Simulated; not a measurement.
# Timings for CH7NO: PBE, CCSD(T) and more

CH7NO (SMILES CN.O) has 10 atoms, and is taken here as neutral and with spin multiplicity 1. A run at the CCSD(T)/def2-TZVPPD level (233 basis functions) finished in 17 s, on 4 threads of an Intel Xeon 6975P-C (Granite Rapids). Every run below took under a minute.

Neighbour distances: C–N 1.46 Å, O–H 0.96 to 0.98 Å, N–H 1.01 Å, C–H 1.09 to 1.10 Å. No bond of normal length joins H2O and CH5N, which come within 1.89 Å. Single points, run with an electronic-structure code. Hardware for each run: 4 threads of an Intel Xeon 6975P-C (Granite Rapids).

| Method | Basis | Energy (hartree) | Correlation energy (hartree) | Wall time | Notes |
| --- | --- | --- | --- | --- | --- |
| BLYP-D4 | def2-TZVPPD (233 functions) | −172.32203 | – | 0.75 s |  |
| PBE-D4 | def2-TZVPPD (233 functions) | −172.16767 | – | 0.85 s |  |
| B97M-V | def2-TZVPPD (233 functions) | −172.33596 | – | 2.2 s |  |
| r²SCAN-D4 | def2-TZVPPD (233 functions) | −172.27511 | – | 1.2 s |  |
| HF | STO-3G (22 functions) | −169.00309 | – | 0.05 s |  |
| B3LYP-D4 | def2-TZVPPD (233 functions) | −172.39088 | – | 1.0 s |  |
| HSE06-D4 | def2-TZVPPD (233 functions) | −172.16940 | – | 1.0 s |  |
| ωB97M-V | def2-TZVPPD (233 functions) | −172.28992 | – | 2.2 s |  |
| B2PLYP | def2-TZVPPD (233 functions) | −172.23985 | – | 1.8 s | 3 frozen orbitals |
| MP2 | def2-QZVPPD (423 functions) | −172.05558 | −0.72003 | 7.0 s | 3 frozen orbitals |
| CCSD(T) | def2-TZVPPD (233 functions) | −172.05507 | −0.72708 | 17 s | 3 frozen orbitals |

At the same numerical settings on the same kind of machine, ωB97M-V/def2-TZVPPD took about as long as B97M-V/def2-TZVPPD, B2PLYP/def2-TZVPPD about 0.82 times as long and CCSD(T)/def2-TZVPPD about 7.7 times as long. A ratio under one can come from fewer iterations or a quieter host. No ratio to B97M-V/def2-TZVPPD is drawn for MP2/def2-QZVPPD, since the runs differ in settings.

Neighbour distances at the start: C–N 1.47 Å, O–H 0.97 to 0.99 Å, N–H 1.03 Å, C–H 1.11 to 1.12 Å. No bond of normal length joins CH5N and H2O, which come within 1.87 Å. Geometry optimisations, run with an electronic-structure code.

| Method | Basis | Energy (hartree) | Dipole (D) | Wall time | Hardware |
| --- | --- | --- | --- | --- | --- |
| PBE-D4 | def2-SVP (77 functions) | −171.94468 | 3.31 | 8.1 s | 2 threads, virtual AMD Turin (Zen 5) |
| r²SCAN-D4 | def2-TZVPP (191 functions) | −172.27210 | 3.36 | 53 s | 4 threads, Arm Neoverse V2 |
| B3LYP-D4 | def2-TZVPP (191 functions) | −172.38750 | 3.44 | 39 s | 4 threads, Arm Neoverse V2 |

No ratio to PBE-D4/def2-SVP is drawn for r²SCAN-D4/def2-TZVPP or B3LYP-D4/def2-TZVPP, since the runs differ in hardware and settings.

The CCSD(T)/def2-TZVPPD run was launched with `dft run in.yaml --threads 4 --pin off --events-out ev --progress --plain --max-ram 9574MiB`.

Each time is the wall time of a single run on a shared host, where other jobs can slow it. The times of the program are those of a development build of December 2026. Unless noted, its times include a search for a lower state from other starts. The results hold for the settings shown, and need not be converged.
